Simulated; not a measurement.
GaGeSbO at 2 levels of theory: results, times and hardware

GaGeSbO has 4 atoms, and is taken here as neutral and with spin multiplicity 1. A run at the r²SCAN-D4/def2-SVP level (104 basis functions) finished in 5.1 s, on 1 thread of an AMD EPYC 7R43 (Zen 3). Every run below took under ten seconds.

Neighbour distances: Ge–Sb 2.47 Å, Ga–Sb 2.90 Å, Ga–Ge 2.60 Å, Ga–O 1.62 Å. Single points, run with an electronic-structure code. Each one ran with 1 thread of an AMD EPYC 7R43 (Zen 3).

Method     Basis                     Energy (hartree)  HOMO–LUMO gap (eV)  Wall time  Notes
r²SCAN-D4  def2-SVP (104 functions)  −4316.80467       1.28                5.1 s      no search from other starts; core potential
HF         STO-3G (68 functions)     −10277.79937      –                   7.8 s

No cost ratio is given, since the runs differ in settings.

The r²SCAN-D4/def2-SVP run was launched with:
    dft run input.yaml --threads 1 --pin off --max-ram 2610MiB --events-out events.jsonl --progress --plain --runs-dir runs

Times are wall-clock times, each measured once on a shared host, where other jobs can slow it. The times of the program are those of a development build of December 2026. Unless noted, its times include a search for a lower state from other starts. Results belong to these settings; their convergence is not shown here.
